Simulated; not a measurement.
CH2MgS: results and run times by method

CH2MgS (SMILES C#[S][MgH]) has 5 atoms, and is taken here as neutral and with spin multiplicity 1. A run at the r²SCAN-D4/def2-SVP level (60 basis functions) took 1.9 s, on 1 thread of an Arm Neoverse V1.

Neighbour distances: Mg–S 2.38 Å, C–S 1.62 Å, Mg–H 1.64 Å, C–H 1.13 Å. Single points, computed with an electronic-structure code. Each one ran with 1 thread of an Arm Neoverse V1.

Method     Basis                    Energy (hartree)  Wall time  Notes
r²SCAN-D4  def2-SVP (60 functions)  −637.16078        1.9 s      no search from other starts
HF         STO-3G (25 functions)    −628.68891        0.12 s

No cost ratio is given, since the runs differ in settings.

The r²SCAN-D4/def2-SVP run was launched with:
    dft run input.yaml --threads 1 --pin off --max-ram 2610MiB --events-out events.jsonl --progress --plain --runs-dir runs

Each time is the wall time of a single run on a host shared with other jobs, which makes it rough. The program was a development build of December 2026, and later builds may differ in speed. Unless noted, its times include a search for a lower state from other starts. The results hold for the settings shown, and need not be converged.
